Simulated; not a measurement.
How long does CCSD(T) take for BSiNH2ClF?

BSiNH2ClF (SMILES F[Si]1(Cl)BN1) has 7 atoms, and is taken here as neutral and with spin multiplicity 1. A run at the CCSD(T)/cc-pVDZ level (88 basis functions) needed 28 s, on 1 thread of an Arm Neoverse V1. Every run below took under five minutes.

Neighbour distances include: Si–Cl 2.04 Å, Si–F 1.59 Å, Si–N 1.72 Å, B–Si 1.90 Å. Single points, computed with an electronic-structure code. Settings: cc-pVDZ (88 functions). Each one ran with 1 thread of an Arm Neoverse V1.

Method   Energy (hartree)  Correlation energy (hartree)  HOMO–LUMO gap (eV)  Wall time  Notes
BLYP     −930.40131        –                             4.75                8.7 s
PBE      −929.91441        –                             4.70                8.4 s
r²SCAN   −930.31330        –                             5.26                19 s
HF       −928.28566        –                             13.45               3.6 s
B3LYP    −930.48496        –                             6.53                11 s
PBE0     −929.99097        –                             6.92                11 s
ωB97M-V  −930.36653        –                             11.15               92 s
B2PLYP   −930.02707        –                             –                   16 s       13 frozen orbitals
MP2      −928.93775        −0.65209                      –                   4.2 s      13 frozen orbitals
RPA@PBE  −929.25757        −1.01562                      –                   14 s       13 frozen orbitals
CCSD(T)  −928.98959        −0.70394                      –                   28 s       13 frozen orbitals

With matching settings and hardware, ωB97M-V took about 11 times as long as PBE, B2PLYP about 1.9 times and RPA@PBE about 1.7 times. No ratio to PBE is drawn for MP2 or CCSD(T), since the runs differ in settings. MP2 gives 93 % of the correlation energy of CCSD(T).

The CCSD(T) run was launched with:
    dft run molecule.yaml --threads 1 --pin off --max-ram 2610MiB --events-out events.jsonl --progress --plain --runs-dir runs

Each time is the wall time of a single run on a shared host, where other jobs can slow it. The times of the program are those of a development build of December 2026. Unless noted, its times include a search for a lower state from other starts. The results hold for the settings shown, and need not be converged.
